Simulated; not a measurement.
# The cost of calculations on CH7KN2Si

CH7KN2Si has 12 atoms, and is taken here as neutral and with spin multiplicity 1. A run at the r²SCAN-D4/def2-SVP level (119 basis functions) needed 2.7 s, on 2 threads of an Intel Xeon at 2.7 GHz. Every run below took under ten seconds.

Neighbour distances include: K–Si 3.16 Å, K–N 2.41 to 2.70 Å, Si–N 1.66 to 1.78 Å, C–N 1.44 Å. Single points, run with an electronic-structure code. Hardware for each run: 2 threads of an Intel Xeon at 2.7 GHz.

| Method | Basis | Energy (hartree) | Wall time | Notes |
| --- | --- | --- | --- | --- |
| r²SCAN-D4 | def2-SVP (119 functions) | −1040.85319 | 2.7 s | no search from other starts |
| HF | STO-3G (44 functions) | −1027.65873 | 0.49 s |  |

No cost ratio is given, since the runs differ in settings.

The r²SCAN-D4/def2-SVP run was launched with `dft run input.yaml --threads 2 --pin off --max-ram 4350MiB --events-out events.jsonl --progress --plain --runs-dir runs`.

Each time is the wall time of a single run on a host shared with other jobs, which makes it rough. The times of the program are those of a development build of December 2026. Unless noted, its times include a search for a lower state from other starts. Results belong to these settings; their convergence is not shown here.
